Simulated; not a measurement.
# The cost of calculations on SnGeH6O2

SnGeH6O2 has 10 atoms, and is taken here as neutral and with spin multiplicity 1. A run at the r²SCAN-D4/def2-SVP level (116 basis functions) needed 2.5 s, on 2 threads of an Arm Neoverse V1. Every run below took under ten seconds.

Neighbour distances include: Sn–Ge 3.06 Å, Sn–O 2.49 Å, Ge–O 1.82 Å, Sn–H 1.82 Å. Single points, computed with an electronic-structure code. Each one ran with 2 threads of an Arm Neoverse V1.
- r²SCAN-D4 (def2-SVP, 116 functions; no search from other starts; core potential): 2.5 s; energy −2444.95327 hartree
- HF (STO-3G, 61 functions): 0.71 s; energy −8166.10084 hartree

No cost ratio is given, since the runs differ in settings.

The r²SCAN-D4/def2-SVP run was launched with `dft run input.yaml --threads 2 --pin off --max-ram 4350MiB --events-out events.jsonl --progress --plain --runs-dir runs`.

Each time is the wall time of a single run on a shared host, where other jobs can slow it. The times of the program are those of a development build of December 2026. Unless noted, its times include a search for a lower state from other starts. The results hold for the settings shown, and need not be converged.
